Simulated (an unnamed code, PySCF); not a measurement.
Timings for C3H7BS: PBE and more

C3H7BS (SMILES C=CBSC) has 12 atoms, and is taken here as neutral and with spin multiplicity 1.

Neighbour distances include: C–S 1.82 Å, B–S 1.78 Å, C–C 1.34 Å, B–C 1.55 Å. NMR calculations, run with PySCF 2.14.0 (with in-house routines). Settings: pcSseg-2 (285 functions); density fitting.

Method  Mean C shielding (ppm)  Mean H shielding (ppm)  HOMO–LUMO gap (eV)  Wall time  Hardware
B97-D   73.7                    26.65                   3.81                46 s       1 thread, Arm Neoverse V1
PBE     70.2                    26.33                   3.73                48 s       1 thread, Arm Neoverse V1
B3LYP   69.9                    26.63                   5.27                36 s       1 thread, Arm Neoverse V1
PBE0    74.6                    26.42                   5.67                34 s       1 thread, Arm Neoverse V2

With matching settings and hardware, B3LYP took about 0.75 times as long as PBE. A ratio under one can come from fewer iterations or a quieter host. No ratio to PBE is drawn for PBE0, since the runs differ in hardware.

Another geometry was used too. Neighbour distances include: C–S 1.83 Å, B–S 1.78 Å, C–C 1.36 Å, B–C 1.55 Å. Single points, run with the unnamed code. Each one ran with 2 threads of an Intel Xeon at 2.7 GHz.

Method   Basis                       Energy (hartree)  Correlation energy (hartree)  Notes
MP2      def2-TZVPP (264 functions)  −540.73871        −0.77669                      9 frozen orbitals
CCSD(T)  def2-SVP (109 functions)    −540.38104        −0.71275                      9 frozen orbitals

Another geometry was used too. Neighbour distances include: C–S 1.83 Å, B–S 1.76 Å, C–C 1.33 Å, B–C 1.55 Å. Single point, computed with the unnamed code. Settings: def2-SVP (109 functions); no search from other starts; r²SCAN-D4. Result: energy −541.22245 hartree.

The MP2/def2-TZVPP run was launched with:
    dft run input.yaml --threads 2 --pin off --max-ram 4350MiB --events-out events.jsonl --progress --plain --runs-dir runs

Times are wall-clock times, each measured once on a host shared with other jobs, which makes it rough. Results belong to these settings; their convergence is not shown here.
